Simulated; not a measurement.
The cost of calculations on Zn5H18O5

Zn5H18O5 has 28 atoms, and is taken here as neutral and with spin multiplicity 1. A run at the RPA@PBE/def2-TZVP level (503 basis functions) took 15 s, on one NVIDIA H100 GPU and 2 threads of an AMD EPYC 7R13 (Zen 3), building on an earlier run. Every run below took under a minute.

Neighbour distances: Zn–Zn 2.62 to 2.66 Å, Zn–O 2.01 to 2.22 Å, Zn–H 1.56 to 1.82 Å, O–H 0.97 to 1.03 Å. No bond of normal length joins Zn3H10O3, ZnH4O and ZnH4O, which come within 1.35 Å. Single points, run with an electronic-structure code. Settings: def2-TZVP (503 functions); no search from other starts; started from an earlier run. Each one ran with one NVIDIA H100 GPU and 2 threads of an AMD EPYC 7R13 (Zen 3).

Method      Energy (hartree)  Correlation energy (hartree)  HOMO–LUMO gap (eV)  Dipole (D)  Wall time  Notes
PBE-D4      −9282.36188       –                             4.48                1.10        12 s       density fitting; also forces
r²SCAN-D4   −9283.86901       –                             5.05                –           10 s       density fitting
PBE0-D4     −9282.46025       –                             6.52                1.22        14 s       density fitting; also forces
r²SCAN0-D4  −9283.61331       –                             6.89                –           10 s       density fitting
ωB97M-V     −9283.45191       –                             10.22               –           15 s       density fitting
B2PLYP      −9282.29158       –                             –                   –           10 s       50 frozen orbitals; density fitting
MP2         −9277.42070       −3.50150                      –                   –           11 s       50 frozen orbitals
RPA@PBE     −9278.52609       −4.89065                      –                   –           15 s       50 frozen orbitals

No ratio to PBE-D4 is drawn for the higher levels, because of different settings or a start from an earlier run.

The RPA@PBE run was launched with:
    dft run in.yaml --threads 2 --pin off --events-out ev --progress --plain --max-ram 32768MiB --backend cuda --devices 0, --max-vram 18GiB

Times are wall-clock times, each measured once on a shared host, where other jobs can slow it. Other jobs may have used the GPU too. The program was a development build of December 2026, and later builds may differ in speed. The results hold for the settings shown, and need not be converged.
